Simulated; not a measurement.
# Ga2Br2F4 at 11 levels of theory: results, times and hardware

Ga2Br2F4 (SMILES [F][Ga-]1([F])[Br+][Ga-]([F])([F])[Br+]1) has 8 atoms, and is taken here as neutral and with spin multiplicity 1. A run at the CCSD(T)/def2-SVP level (184 basis functions) took 95 s, on 8 threads of an Arm Neoverse V2. Every run below took under five minutes.

Neighbour distances: Ga–Br 2.44 Å, Ga–F 1.73 Å. Single points, computed with an electronic-structure code. Each one ran with 8 threads of an Arm Neoverse V2.

| Method | Basis | Energy (hartree) | Correlation energy (hartree) | HOMO–LUMO gap (eV) | Wall time | Notes |
| --- | --- | --- | --- | --- | --- | --- |
| BLYP-D4 | def2-TZVPP (316 functions) | −9398.07535 | – | 5.45 | 3.0 s |  |
| revPBE-D4 | def2-TZVPP (316 functions) | −9397.04108 | – | 5.64 | 3.0 s |  |
| B97M-V | def2-TZVPP (316 functions) | −9396.08252 | – | 6.34 | 12 s |  |
| r²SCAN-D4 | def2-TZVPP (316 functions) | −9397.69467 | – | 6.20 | 7.5 s | also forces |
| CAM-B3LYP-D4 | def2-TZVPP (316 functions) | −9398.30578 | – | 10.32 | 9.0 s |  |
| HSE06-D4 | def2-TZVPP (316 functions) | −9396.41545 | – | 7.18 | 8.5 s |  |
| PBE0-D4 | def2-TZVPP (316 functions) | −9396.42280 | – | 7.95 | 8.0 s |  |
| B2PLYP | def2-TZVPP (316 functions) | −9396.19964 | – | – | 12 s | 40 frozen orbitals |
| MP2 | def2-TZVPP (316 functions) | −9391.58862 | −1.99585 | – | 9.0 s | 40 frozen orbitals |
| RPA@PBE | def2-TZVPP (316 functions) | −9392.36240 | −2.92807 | – | 9.5 s | 40 frozen orbitals |
| CCSD(T) | def2-SVP (184 functions) | −9389.59364 | −1.64463 | – | 95 s | 40 frozen orbitals |

On like hardware and at like settings, B2PLYP/def2-TZVPP took about 4.0 times as long as BLYP-D4/def2-TZVPP, MP2/def2-TZVPP about 3.0 times and RPA@PBE/def2-TZVPP about 3.2 times. No ratio to BLYP-D4/def2-TZVPP is drawn for r²SCAN-D4/def2-TZVPP or CCSD(T)/def2-SVP, since the runs differ in settings.

The CCSD(T)/def2-SVP run was launched with `dft run in.yaml --threads 8 --pin off --events-out ev --progress --plain --max-ram 18278MiB`.

Times are wall-clock times, each measured once on a shared host, where other jobs can slow it. The program was a development build of December 2026, and later builds may differ in speed. Unless noted, its times include a search for a lower state from other starts. Results belong to these settings; their convergence is not shown here.
